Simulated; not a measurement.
# What r²SCAN and PBE0 cost for C3H2Sn

C3H2Sn (SMILES C=C=[C]=[Sn]) has 6 atoms, and is taken here as neutral and with spin multiplicity 3, which need not be its ground state. A run at the PBE0/def2-TZVPD level (185 basis functions) took 31 s, on 1 thread of an Arm Neoverse V1. Every run below took under a minute.

Neighbour distances: Sn–C 2.10 Å, C–C 1.25 to 1.34 Å, C–H 1.08 Å. Single points, run with an electronic-structure code. Settings: unrestricted. Each one ran with 1 thread of an Arm Neoverse V1.
- r²SCAN-D4 (def2-SVP, 78 functions; no search from other starts; core potential): 3.9 s; energy −329.61419 hartree
- HF (STO-3G, 44 functions): 3.3 s; energy −6076.51743 hartree

No cost ratio is given, since the runs differ in settings. ⟨S²⟩ of the unrestricted determinant reaches 2.35, against 2.00 for a pure spin state.

Another geometry was used too. Neighbour distances: Sn–C 2.00 Å, C–C 1.28 to 1.33 Å, C–H 1.09 Å. Single point, run with an electronic-structure code. Settings: def2-TZVPD (185 functions); unrestricted; core potential. PBE0 took 31 s on 1 thread of an Arm Neoverse V1. Result: energy −329.59392 hartree.

The PBE0/def2-TZVPD run was launched with `dft run input.yaml --threads 1 --pin off --max-ram 2610MiB --events-out events.jsonl --progress --plain --runs-dir runs`.

Times are wall-clock times, each measured once on a host shared with other jobs, which makes it rough. The times of the program are those of a development build of December 2026. Unless noted, its times include a search for a lower state from other starts. Results belong to these settings; their convergence is not shown here.
